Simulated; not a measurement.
The cost of calculations on WNH7F2

WNH7F2 has 11 atoms, and is taken here as neutral and with spin multiplicity 1. A geometry optimisation at the B3LYP/def2-SVP level (109 basis functions) finished in 47 s, on 2 threads of an Intel Xeon at 2.6 GHz (Ice Lake). Every run below took under a minute.

Neighbour distances at the start: W–F 1.87 to 1.88 Å, W–H 1.68 to 1.69 Å, N–H 1.02 to 1.04 Å. No bond of normal length joins WH4F2 and NH3, which come within 2.13 Å. Geometry optimisation, run with an electronic-structure code. Settings: def2-SVP (109 functions); core potential. B3LYP took 47 s on 2 threads of an Intel Xeon at 2.6 GHz (Ice Lake). Result: energy −325.61859 hartree, dipole 4.70 D.

Neighbour distances at the start: W–F 1.87 to 1.89 Å, W–H 1.68 to 1.70 Å, N–H 1.02 to 1.04 Å. No bond of normal length joins WH4F2 and NH3, which come within 2.13 Å. Geometry optimisation, run with an electronic-structure code. Settings: def2-SVP (109 functions); core potential. PBE-D4 took 27 s on 2 threads of an Arm Neoverse V2. Result: energy −325.37733 hartree, dipole 4.86 D.

The B3LYP run was launched with:
    dft run input.yaml --threads 2 --pin off --max-ram 3072MiB --backend cpu --events-out ev --progress --plain --runs-dir out

Times are wall-clock times, each measured once on a shared host, where other jobs can slow it. The program was a development build of December 2026, and later builds may differ in speed. Unless noted, its times include a search for a lower state from other starts. Results belong to these settings; their convergence is not shown here.
